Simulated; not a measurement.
# C2H10Si3: results and run times by method

C2H10Si3 has 15 atoms, and is taken here as neutral and with spin multiplicity 1. A run at the CCSD(T)/def2-TZVPP level (328 basis functions) needed 9.5 s, on one NVIDIA H100 GPU and 2 threads of an AMD EPYC 7R13 (Zen 3). Every run below took under ten seconds.

Neighbour distances: Si–Si 2.51 Å, Si–C 1.82 to 1.98 Å, Si–H 1.48 to 1.62 Å, C–H 1.09 Å. Single points, run with an electronic-structure code. Each run used one NVIDIA H100 GPU and 2 threads of an AMD EPYC 7R13 (Zen 3).

| Method | Basis | Energy (hartree) | Correlation energy (hartree) | HOMO–LUMO gap (eV) | Dipole (D) | Wall time | Notes |
| --- | --- | --- | --- | --- | --- | --- | --- |
| PBE-D4 | def2-TZVPP (328 functions) | −950.16659 | – | 3.40 | 1.48 | 3.4 s | also forces |
| r²SCAN-D4 | def2-TZVPP (328 functions) | −950.59703 | – | 3.75 | 1.61 | 2.6 s | also forces |
| B3LYP-D4 | def2-TZVPP (328 functions) | −950.81952 | – | 4.83 | 1.56 | 3.8 s | also forces |
| PBE0-D4 | def2-TZVPP (328 functions) | −950.26965 | – | 5.18 | – | 2.2 s |  |
| ωB97X-V | def2-TZVPP (328 functions) | −950.56537 | – | 9.33 | – | 3.9 s |  |
| B2PLYP | def2-TZVPP (328 functions) | −950.27544 | – | – | – | 4.0 s | 17 frozen orbitals |
| MP2 | def2-QZVPP (624 functions) | −949.17452 | −0.77733 | – | – | 5.5 s | 17 frozen orbitals |
| CCSD(T) | def2-TZVPP (328 functions) | −949.20298 | −0.83619 | – | – | 9.5 s | 17 frozen orbitals |

No ratio to PBE-D4/def2-TZVPP is drawn for the higher levels, because of different settings or a GPU on a shared host.

The CCSD(T)/def2-TZVPP run was launched with `dft run in.yaml --threads 2 --pin off --events-out ev --progress --plain --max-ram 22528MiB --backend cuda --devices 0, --max-vram 18GiB`.

Each time is the wall time of a single run on a host shared with other jobs, which makes it rough. Other jobs may have used the GPU too. The times of the program are those of a development build of December 2026. Unless noted, its times include a search for a lower state from other starts. The results hold for the settings shown, and need not be converged.
